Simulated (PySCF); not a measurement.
# The cost of calculations on C8H8GeO2S2

C8H8GeO2S2 (SMILES COC(=O)c1csc2[c]([GeH3])csc12) has 21 atoms, and is taken here as neutral and with spin multiplicity 1. A run at the B3LYP/def2-SVP level (248 basis functions) took 39 s in PySCF, on 1 thread of an Arm Neoverse V1.

Neighbour distances include: Ge–C 1.94 Å, C–S 1.72 to 1.73 Å, C–O 1.21 to 1.42 Å, C–C 1.36 to 1.47 Å. NMR calculation, run with PySCF 2.14.0 (with in-house routines). Settings: 6-31G* (224 functions); density fitting. ωB97X-D took 1.7 min on 1 thread of an Arm Neoverse V1. Result: mean C shielding 72.4 ppm, mean H shielding 27.49 ppm, HOMO–LUMO gap 8.57 eV.

The geometry is the same as above. Single point, run with PySCF 2.14.0 (with in-house routines). Settings: def2-SVP (248 functions); density fitting. B3LYP took 39 s on 1 thread of an Arm Neoverse V1. Result: energy −3332.71457 hartree, HOMO–LUMO gap 4.81 eV, dipole 1.54 D.

Times are wall-clock times, each measured once on a host shared with other jobs, which makes it rough. Results belong to these settings; their convergence is not shown here.
